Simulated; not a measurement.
# Cu3Cl3 at 3 levels of theory: results, times and hardware

Cu3Cl3 has 6 atoms, and is taken here with a charge of −1 and with spin multiplicity 2. A run at the PBE0-D4/def2-TZVPD level (282 basis functions) finished in 32 s, on 4 threads of an Arm Neoverse V1. Every run below took under a minute.

Neighbour distances: Cu–Cu 2.50 Å, Cu–Cl 2.21 Å. Single points, computed with an electronic-structure code. Settings: def2-TZVPD (282 functions); unrestricted; no search from other starts. Each one ran with 4 threads of an Arm Neoverse V1.

| Method | Energy (hartree) | Wall time | Notes |
| --- | --- | --- | --- |
| BLYP-D4 | −6302.83198 | 19 s | started from an earlier run |
| PBE-D4 | −6301.25924 | 15 s | started from an earlier run |
| PBE0-D4 | −6301.34139 | 32 s |  |

No ratio to PBE-D4 is drawn for PBE0-D4, since the runs differ in settings. The highest filled level lies above zero in at least one run, where the extra charge is then held only by the finite basis.

The PBE0-D4 run was launched with `dft run in.yaml --threads 4 --pin off --events-out ev --progress --plain --max-ram 4787MiB`.

Each time is the wall time of a single run on a shared host, where other jobs can slow it. The times of the program are those of a development build of December 2026. The results hold for the settings shown, and need not be converged.
